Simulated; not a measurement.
# What r²SCAN and CCSD(T) cost for C5H6S

C5H6S (SMILES CC=CC=C=S) has 12 atoms, and is taken here as neutral and with spin multiplicity 1. A run at the CCSD(T)/def2-SVP level (118 basis functions) took 9.9 s, on 4 threads of an Arm Neoverse V1. Every run below took under a minute.

Neighbour distances: C–S 1.56 Å, C–C 1.32 to 1.49 Å, C–H 1.10 Å. Single points, run with an electronic-structure code. Each run used 4 threads of an Arm Neoverse V1.

| Method | Basis | Energy (hartree) | Correlation energy (hartree) | Wall time | Notes |
| --- | --- | --- | --- | --- | --- |
| MP2 | def2-TZVPP (281 functions) | −591.35208 | −0.97177 | 7.2 s | 10 frozen orbitals |
| CCSD(T) | def2-SVP (118 functions) | −590.90991 | −0.88099 | 9.9 s | 10 frozen orbitals |

No ratio is drawn from the two times, since the runs differ in settings.

Another geometry was used too. Neighbour distances: C–S 1.56 Å, C–C 1.31 to 1.49 Å, C–H 1.08 to 1.09 Å. Single point, computed with an electronic-structure code. Settings: def2-SVP (118 functions); no search from other starts. r²SCAN-D4 took 1.5 s on 4 threads of an Arm Neoverse V1. Result: energy −591.86170 hartree.

The CCSD(T)/def2-SVP run was launched with `dft run input.yaml --threads 4 --pin off --max-ram 8700MiB --events-out events.jsonl --progress --plain --runs-dir runs`.

Times are wall-clock times, each measured once on a host shared with other jobs, which makes it rough. The program was a development build of December 2026, and later builds may differ in speed. Unless noted, its times include a search for a lower state from other starts. The results hold for the settings shown, and need not be converged.
